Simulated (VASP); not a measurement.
# Mg2Ti3O8 at 2 levels of theory: results, times and hardware

The system is a periodic cell of composition Mg2Ti3O8. A run at the r²SCAN level (26 atoms, 5×5×3 k mesh) needed 5.0 min in VASP, on one NVIDIA H100 GPU and 1 MPI rank on an AMD EPYC 7R13 (Zen 3).

Cell: 26 atoms, space group P6_3mc, edges of 5.955, 5.955 and 9.508 Å, angles of 90°, 90° and 120°, 11.23 Å³ per atom. Single points with forces, stress and field gradients, run with VASP 6.6.1. Settings: a 5×5×3 k mesh; no spin polarisation.
- PBE (plane waves to 520 eV with PAW (Mg, O, Ti_sv)): 11 min with 1 MPI rank on an Intel Xeon Platinum 8375C (Ice Lake); gap 2.69 eV, pressure −0.4 GPa, largest force 0.119 eV/Å
- r²SCAN (plane waves to 580 eV with PAW (Mg, O, Ti_sv)): 5.0 min on one NVIDIA H100 GPU and 1 MPI rank on an AMD EPYC 7R13 (Zen 3); gap 3.10 eV, pressure −4.9 GPa, largest force 0.299 eV/Å

No ratio is drawn from the two times, since the runs differ in hardware and settings. The time of r²SCAN includes a first step with PBE, which took 2.4 min.

Each step of the r²SCAN run was launched with `mpirun -np 1 vasp_std > vasp.out`.

Times are wall-clock times, each measured once on a shared host, where other jobs can slow it. Other jobs may have used the GPU too. Gaps are read on the k mesh, which can miss the band edges. Results belong to these settings; their convergence is not shown here.
